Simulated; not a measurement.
# How long does CCSD(T) take for C3H7FGe?

C3H7FGe (SMILES F[C]1([GeH3])CC1) has 12 atoms, and is taken here as neutral and with spin multiplicity 1. A run at the CCSD(T)/def2-SVP level (123 basis functions) took 47 s, on 2 threads of an AMD EPYC (Zen 3). Every run below took under a minute.

Neighbour distances include: Ge–C 1.95 Å, C–F 1.38 Å, C–C 1.50 to 1.51 Å, Ge–H 1.53 to 1.54 Å. Single points, computed with an electronic-structure code. Each one ran with 2 threads of an AMD EPYC (Zen 3).
- MP2 (def2-TZVPP, 270 functions; 13 frozen orbitals): 20 s; energy −2293.52874 hartree, correlation energy −1.01386 hartree
- CCSD(T) (def2-SVP, 123 functions; 13 frozen orbitals): 47 s; energy −2292.89697 hartree, correlation energy −0.89809 hartree

No cost ratio is given, since the runs differ in settings.

Another geometry was used too. Neighbour distances include: Ge–C 1.96 Å, C–F 1.38 Å, C–C 1.50 Å, Ge–H 1.49 Å. Single point, run with an electronic-structure code. Settings: def2-SVP (123 functions); no search from other starts. r²SCAN-D4 took 6.0 s on 2 threads of an AMD EPYC (Zen 3). Result: energy −2294.77562 hartree, HOMO–LUMO gap 7.42 eV.

The CCSD(T)/def2-SVP run was launched with `dft run input.yaml --threads 2 --pin off --max-ram 5220MiB --events-out events.jsonl --progress --plain --runs-dir runs`.

Each time is the wall time of a single run on a host shared with other jobs, which makes it rough. The times of the program are those of a development build of December 2026. Unless noted, its times include a search for a lower state from other starts. The results hold for the settings shown, and need not be converged.
